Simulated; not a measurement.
# Timings for CaF2: PBE, HSE06 and more

The system is a periodic cell of composition CaF2. A run at the HSE06 level (81 atoms, 1×1×1 k mesh) finished in 1.7 min, on 8 threads of an Intel Xeon Platinum 8488C (Sapphire Rapids). Every run below took under five minutes.

Cell: 81 atoms, space group Fm-3m, edges of 11.692 Å, angles of 60°, 13.95 Å³ per atom. Single points with forces and stress, run with an electronic-structure code. Settings: no spin polarisation. Each one ran with 8 threads of an Intel Xeon Platinum 8488C (Sapphire Rapids).
- PBE (plane waves to 420 eV with PAW (an earlier set); 1×1×1 shifted mesh): 4.0 s; gap 7.45 eV, pressure 0.0 GPa
- r²SCAN (plane waves to 500 eV with PAW (an earlier set); 1×1×1 mesh): 5.9 s; gap 7.94 eV, pressure −3.2 GPa
- HSE06 (plane waves to 420 eV with PAW (an earlier set); 1×1×1 mesh): 1.7 min; gap 9.35 eV, pressure −1.9 GPa

No ratio to PBE is drawn for r²SCAN or HSE06, since the runs differ in settings.

The HSE06 run was launched with `dft run input.yaml --threads 8 --pin off --max-ram 19783MiB --backend cpu --events-out ev --progress --plain --runs-dir out`.

Times are wall-clock times, each measured once on a host shared with other jobs, which makes it rough. The times of the program are those of a development build of December 2026. Gaps are read on the k mesh, which can miss the band edges. Results belong to these settings; their convergence is not shown here.
